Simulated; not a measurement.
How long does PBE0 take for CH3FSiZn?

CH3FSiZn has 7 atoms, and is taken here as neutral and with spin multiplicity 1. A geometry optimisation at the PBE0-D4/def2-TZVP level (165 basis functions) needed 21 s, on 4 threads of an AMD EPYC 7B13 (Zen 3). Every run below took under a minute.

Neighbour distances include: Zn–Si 2.59 Å, Si–F 1.64 Å, Si–C 1.76 Å, Si–H 1.46 Å. Single points, computed with an electronic-structure code. Each run used 2 threads of an AMD EPYC 9B45 (Zen 5).

Method     Basis                    Energy (hartree)  Wall time  Notes
r²SCAN-D4  def2-SVP (92 functions)  −2208.05232       0.60 s     no search from other starts
HF         STO-3G (40 functions)    −2179.88336       0.60 s

No cost ratio is given, since the runs differ in settings.

Neighbour distances at the start include: Zn–Si 2.75 Å, Si–F 1.64 Å, Si–C 1.72 Å, Si–H 1.50 Å. Geometry optimisation, computed with an electronic-structure code. Settings: def2-TZVP (165 functions). PBE0-D4 took 21 s on 4 threads of an AMD EPYC 7B13 (Zen 3). Result: energy −2208.19942 hartree, dipole 1.63 D.

The PBE0-D4/def2-TZVP run was launched with:
    dft run in.yaml --threads 4 --pin off --events-out ev --progress --plain --max-ram 10444MiB

Each time is the wall time of a single run on a host shared with other jobs, which makes it rough. The times of the program are those of a development build of December 2026. Unless noted, its times include a search for a lower state from other starts. The results hold for the settings shown, and need not be converged.
